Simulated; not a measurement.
BNHSF: results and run times by method

BNHSF (SMILES FB=NS) has 5 atoms, and is taken here as neutral and with spin multiplicity 1. A run at the CCSD(T)/def2-TZVPP level (149 basis functions) finished in 27 s, on 1 thread of an Arm Neoverse V2.

Neighbour distances: N–S 1.65 Å, B–F 1.29 Å, B–N 1.25 Å, S–H 1.36 Å. Single points, run with an electronic-structure code. Each one ran with 1 thread of an Arm Neoverse V2.

Method   Basis                       Energy (hartree)  Correlation energy (hartree)  HOMO–LUMO gap (eV)  Dipole (D)  Wall time  Notes
PBE0     def2-TZVPD (169 functions)  −578.02356        –                             5.77                0.80        4.5 s      also forces
CCSD(T)  def2-TZVPP (149 functions)  −577.55876        −0.75436                      –                   –           27 s       8 frozen orbitals

No ratio is drawn from the two times, since the runs differ in settings.

Another geometry was used too. Neighbour distances: N–S 1.66 Å, B–F 1.29 Å, B–N 1.25 Å, S–H 1.34 Å. Single point, computed with an electronic-structure code. Settings: def2-SVP (65 functions); no search from other starts. r²SCAN-D4 took 1.2 s on 1 thread of an Arm Neoverse V2. Result: energy −577.88117 hartree.

The CCSD(T)/def2-TZVPP run was launched with:
    dft run input.yaml --threads 1 --pin off --max-ram 2610MiB --events-out events.jsonl --progress --plain --runs-dir runs

Times are wall-clock times, each measured once on a shared host, where other jobs can slow it. The program was a development build of December 2026, and later builds may differ in speed. Unless noted, its times include a search for a lower state from other starts. Results belong to these settings; their convergence is not shown here.
